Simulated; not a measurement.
CH7AlGeSi: results and run times by method

CH7AlGeSi (SMILES [SiH3][GeH]1[CH2][AlH]1) has 11 atoms, and is taken here as neutral and with spin multiplicity 1. A run at the CCSD(T)/def2-TZVPP level (261 basis functions) finished in 3.3 min, on 4 threads of an Arm Neoverse V1.

Neighbour distances include: Ge–Si 2.37 Å, Al–Ge 2.37 Å, Ge–C 2.06 Å, Al–C 1.93 Å. Single points, computed with an electronic-structure code. Each run used 4 threads of an Arm Neoverse V1.

Method     Basis                       Energy (hartree)  Correlation energy (hartree)  HOMO–LUMO gap (eV)  Dipole (D)  Wall time  Notes
PBE-D4     def2-TZVPP (261 functions)  −2650.56554       –                             2.52                1.16        3.5 s      also forces
r²SCAN-D4  def2-TZVPP (261 functions)  −2651.13671       –                             2.95                1.24        7.5 s      also forces
B3LYP-D4   def2-TZVPP (261 functions)  −2651.33419       –                             3.83                1.20        7.5 s      also forces
PBE0-D4    def2-TZVPP (261 functions)  −2650.68017       –                             4.19                –           4.5 s
ωB97X-V    def2-TZVPP (261 functions)  −2650.93357       –                             8.18                –           12 s
B2PLYP     def2-TZVPP (261 functions)  −2650.57038       –                             –                   –           8.5 s      20 frozen orbitals
MP2        def2-QZVPP (496 functions)  −2649.12019       −0.92475                      –                   –           32 s       20 frozen orbitals
CCSD(T)    def2-TZVPP (261 functions)  −2648.84741       −0.71096                      –                   –           3.3 min    20 frozen orbitals

At the same numerical settings on the same kind of machine, r²SCAN-D4/def2-TZVPP took about 2.1 times as long as PBE-D4/def2-TZVPP, and B3LYP-D4/def2-TZVPP about 2.1 times. No ratio to PBE-D4/def2-TZVPP is drawn for the other higher levels, since the runs differ in settings.

The CCSD(T)/def2-TZVPP run was launched with:
    dft run in.yaml --threads 4 --pin off --events-out ev --progress --plain --max-ram 10444MiB

Each time is the wall time of a single run on a host shared with other jobs, which makes it rough. The times of the program are those of a development build of December 2026. Unless noted, its times include a search for a lower state from other starts. The results hold for the settings shown, and need not be converged.
